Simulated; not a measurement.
# What HF and r²SCAN cost for LiBeB3H4

LiBeB3H4 has 9 atoms, and is taken here as neutral and with spin multiplicity 1. A run at the r²SCAN-D4/def2-SVP level (80 basis functions) finished in 1.2 s, on 2 threads of an Arm Neoverse V2. Every run below took under ten seconds.

Neighbour distances include: B–B 1.50 to 1.58 Å, Be–B 1.90 to 1.91 Å, Li–B 2.16 to 2.18 Å, Li–Be 2.40 Å. Single points, computed with an electronic-structure code. Each run used 2 threads of an Arm Neoverse V2.

| Method | Basis | Energy (hartree) | Wall time | Notes |
| --- | --- | --- | --- | --- |
| r²SCAN-D4 | def2-SVP (80 functions) | −98.98341 | 1.2 s | no search from other starts |
| HF | STO-3G (29 functions) | −97.10468 | 0.10 s |  |

No cost ratio is given, since the runs differ in settings.

The r²SCAN-D4/def2-SVP run was launched with `dft run input.yaml --threads 2 --pin off --max-ram 4350MiB --events-out events.jsonl --progress --plain --runs-dir runs`.

Times are wall-clock times, each measured once on a shared host, where other jobs can slow it. The program was a development build of December 2026, and later builds may differ in speed. Unless noted, its times include a search for a lower state from other starts. The results hold for the settings shown, and need not be converged.
